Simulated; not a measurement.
# LaIr3N4: results and run times by method

The system is a crystal of composition LaIr3N4. A run at the r²SCAN level (8 atoms, 6×6×6 k mesh) finished in 25 s, on 1 thread of an Arm Neoverse V2.

Starting cell: 8 atoms, space group P-43m, edges of 4.947 Å, angles of 90°, 15.14 Å³ per atom. Relaxation of cell and atoms, run with an electronic-structure code. Further output: populations. Settings: plane waves to 420 eV with PAW; a 3×3×3 k mesh; spin-polarised. PBE took 47 s on 1 thread of an Arm Neoverse V2. Result: relaxed volume 14.14 Å³/atom, no gap.

Another cell: 8 atoms, space group P-43m, edges of 4.835 Å, angles of 90°, 14.13 Å³ per atom. Single point with forces and stress, run with an electronic-structure code. Settings: plane waves to 500 eV with PAW; a 6×6×6 k mesh; no spin polarisation. r²SCAN took 25 s on 1 thread of an Arm Neoverse V2. Result: no gap, pressure −3.0 GPa, largest force 0.060 eV/Å.

The r²SCAN run was launched with `dft run input.yaml --threads 1 --pin off --max-ram 2560MiB --backend cpu --events-out ev --progress --plain --runs-dir out`.

Each time is the wall time of a single run on a shared host, where other jobs can slow it. The times of the program are those of a development build of December 2026. Some runs may not have reached the lowest state. The results hold for the settings shown, and need not be converged.
